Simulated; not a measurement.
# The cost of calculations on C10H24HfN4

C10H24HfN4 has 39 atoms, and is taken here as neutral and with spin multiplicity 1. A run at the RPA@PBE/def2-TZVP level (618 basis functions) finished in 9.5 s, on one NVIDIA H100 GPU and 2 threads of an AMD EPYC 7R13 (Zen 3), building on an earlier run. Every run below took under a minute.

Neighbour distances include: Hf–N 2.25 to 2.31 Å, Hf–C 2.25 to 2.72 Å, C–N 1.33 to 1.44 Å, C–C 1.51 Å. Single points, run with an electronic-structure code. Settings: no search from other starts; core potential. Each run used one NVIDIA H100 GPU and 2 threads of an AMD EPYC 7R13 (Zen 3).

| Method | Basis | Energy (hartree) | Correlation energy (hartree) | HOMO–LUMO gap (eV) | Dipole (D) | Wall time | Notes |
| --- | --- | --- | --- | --- | --- | --- | --- |
| PBE-D4 | def2-TZVP (618 functions) | −662.11535 | – | 3.31 | – | 3.9 s | density fitting; started from an earlier run |
| r²SCAN-D4 | def2-TZVP (618 functions) | −662.54190 | – | 3.72 | – | 6.5 s | density fitting; started from an earlier run |
| B3LYP-D4 | def2-TZVP (618 functions) | −662.96133 | – | 4.97 | – | 4.1 s | density fitting; started from an earlier run |
| PBE0-D3(BJ) | def2-SVPD (507 functions) | −661.51613 | – | – | – | 3.8 s | density fitting |
| ωB97M-V | def2-TZVP (618 functions) | −662.49412 | – | 9.37 | 3.79 | 16 s | density fitting; started from an earlier run; also forces |
| B2PLYP | def2-TZVP (618 functions) | −662.18569 | – | – | – | 6.0 s | 14 frozen orbitals; density fitting; started from an earlier run |
| MP2 | def2-TZVP (618 functions) | −661.03940 | −2.80512 | – | – | 6.0 s | 14 frozen orbitals; started from an earlier run |
| RPA@PBE | def2-TZVP (618 functions) | −662.57353 | −4.51825 | – | – | 9.5 s | 14 frozen orbitals; started from an earlier run |

No ratio to PBE-D4/def2-TZVP is drawn for the higher levels, because of different settings or a start from an earlier run. A busy host probably lengthened the run of r²SCAN-D4/def2-TZVP.

The RPA@PBE/def2-TZVP run was launched with `dft run in.yaml --threads 2 --pin off --events-out ev --progress --plain --max-ram 20480MiB --backend cuda --devices 0, --max-vram 18GiB`.

Times are wall-clock times, each measured once on a shared host, where other jobs can slow it. Other jobs may have used the GPU too. The program was a development build of December 2026, and later builds may differ in speed. The results hold for the settings shown, and need not be converged.
